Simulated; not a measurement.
# SiHSCl3 at 3 levels of theory: results, times and hardware

SiHSCl3 has 6 atoms, and is taken here with a charge of +1 and with spin multiplicity 2. A run at the PBE0-D4/def2-TZVP level (191 basis functions) took 1.9 s, on 4 threads of an AMD EPYC 9R45 (Zen 5), building on an earlier run. Every run below took under ten seconds.

Neighbour distances: Si–Cl 2.04 to 2.05 Å, Si–S 2.11 Å, S–H 1.35 Å. Single points, computed with an electronic-structure code. Settings: def2-TZVP (191 functions); unrestricted; no search from other starts; started from an earlier run. Each run used 4 threads of an AMD EPYC 9R45 (Zen 5).

| Method | Energy (hartree) | Wall time |
| --- | --- | --- |
| PBE-D4 | −2067.90804 | 1.2 s |
| r²SCAN-D4 | −2068.63581 | 2.8 s |
| PBE0-D4 | −2068.06406 | 1.9 s |

No ratio to PBE-D4 is drawn for r²SCAN-D4 or PBE0-D4, because of a start from an earlier run.

The PBE0-D4 run was launched with `dft run in.yaml --threads 4 --pin off --events-out ev --progress --plain --max-ram 3916MiB`.

Each time is the wall time of a single run on a host shared with other jobs, which makes it rough. The program was a development build of December 2026, and later builds may differ in speed. The results hold for the settings shown, and need not be converged.
